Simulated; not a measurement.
What PBE and CCSD(T) cost for Ca4

Ca4 has 4 atoms, and is taken here with a charge of +1 and with spin multiplicity 2. A run at the CCSD(T)/def2-TZVPP level (144 basis functions) needed 3.4 min, on 4 threads of an Arm Neoverse N1, building on an earlier run.

Neighbour distances: Ca–Ca 3.62 to 3.95 Å. Single points, run with an electronic-structure code. Settings: unrestricted; no search from other starts; started from an earlier run. Each run used 4 threads of an Arm Neoverse N1.

Method   Basis                       Energy (hartree)  Correlation energy (hartree)  Wall time  Notes
PBE      def2-TZVP (144 functions)   −2709.23051       –                             8.5 s      also forces
revPBE   def2-TZVP (144 functions)   −2709.70606       –                             8.0 s
r²SCAN   def2-TZVP (144 functions)   −2709.94961       –                             58 s
HF       def2-TZVP (144 functions)   −2706.84616       –                             10 s
HSE06    def2-TZVP (144 functions)   −2709.37685       –                             12 s
PBE0     def2-TZVP (144 functions)   −2709.40860       –                             13 s
r²SCAN0  def2-TZVP (144 functions)   −2709.95156       –                             68 s
B2PLYP   def2-TZVP (144 functions)   −2709.51162       –                             18 s       20 frozen orbitals
MP2      def2-TZVP (144 functions)   −2707.62576       −0.77961                      11 s       20 frozen orbitals
RPA@PBE  def2-TZVP (144 functions)   −2708.09009       −1.30826                      12 s       20 frozen orbitals
CCSD(T)  def2-TZVPP (144 functions)  −2707.74901       −0.90285                      3.4 min    20 frozen orbitals

No ratio to PBE/def2-TZVP is drawn for the higher levels, since the runs differ in settings. ⟨S²⟩ of the unrestricted determinant reaches 1.95, against 0.75 for a pure spin state. The T1 diagnostic reaches 0.072, so coupled cluster is less dependable here than usual.

The CCSD(T)/def2-TZVPP run was launched with:
    dft run in.yaml --threads 4 --pin off --events-out ev --progress --plain --max-ram 3916MiB

Times are wall-clock times, each measured once on a shared host, where other jobs can slow it. The program was a development build of December 2026, and later builds may differ in speed. The results hold for the settings shown, and need not be converged.
